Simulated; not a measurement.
What HF and r²SCAN cost for CH2Si2Sn

CH2Si2Sn (SMILES [SiH2]=[C]1[Si]#[Sn]1) has 6 atoms, and is taken here as neutral and with spin multiplicity 1. A run at the r²SCAN-D4/def2-SVP level (86 basis functions) needed 2.7 s, on 1 thread of an Arm Neoverse V2. Every run below took under ten seconds.

Neighbour distances: Sn–Si 2.57 Å, Sn–C 2.21 Å, Si–C 1.76 to 1.90 Å, Si–H 1.47 Å. Single points, run with an electronic-structure code. Each one ran with 1 thread of an Arm Neoverse V2.

Method     Basis                    Energy (hartree)  Wall time  Notes
r²SCAN-D4  def2-SVP (86 functions)  −832.27119        2.7 s      no search from other starts; core potential
HF         STO-3G (52 functions)    −6572.84922       0.76 s

No cost ratio is given, since the runs differ in settings.

The r²SCAN-D4/def2-SVP run was launched with:
    dft run input.yaml --threads 1 --pin off --max-ram 2610MiB --events-out events.jsonl --progress --plain --runs-dir runs

Each time is the wall time of a single run on a host shared with other jobs, which makes it rough. The program was a development build of December 2026, and later builds may differ in speed. Unless noted, its times include a search for a lower state from other starts. The results hold for the settings shown, and need not be converged.
